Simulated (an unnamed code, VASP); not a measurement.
# How long does r²SCAN take for LiV2O6Cl?

The system is a crystal of composition LiV2O6Cl. A run at the r²SCAN level (10 atoms, 8×8×5 k mesh) needed 76 min in VASP, with 1 MPI rank on an Intel Xeon (Emerald Rapids).

Cell: 10 atoms, space group P-31m, edges of 5.094, 5.094 and 7.148 Å, angles of 90°, 90° and 120°, 16.06 Å³ per atom. Single point with forces, stress, bands on a path, DOS, Bader charges, populations and fields on a grid, computed with the unnamed code. Settings: plane waves to 420 eV with PAW; an 8×8×5 k mesh; no spin polarisation; started from an earlier run; BLYP. Result: no gap, pressure 0.5 GPa, largest force 0.536 eV/Å.

The forces show that the atoms are well away from equilibrium.

Another cell: 10 atoms, space group P-31m, edges of 5.031, 5.031 and 7.060 Å, angles of 90°, 90° and 120°, 15.48 Å³ per atom. Single point with forces and stress, run with VASP 6.6.1. Settings: plane waves to 830 eV with PAW (Cl, Li_sv, O, V_sv); an 8×8×5 k mesh; no spin polarisation. r²SCAN took 76 min with 1 MPI rank on an Intel Xeon (Emerald Rapids). Result: no gap, pressure −0.6 GPa, largest force 0.619 eV/Å.

The forces show that the atoms are well away from equilibrium. The time of r²SCAN includes a first step with PBE, which took 29 min.

Each step of the r²SCAN run was launched with `mpirun -np 1 vasp_std > vasp.out`.

Each time is the wall time of a single run on a shared host, where other jobs can slow it. The unnamed code was a development build of December 2026. The results hold for the settings shown, and need not be converged.
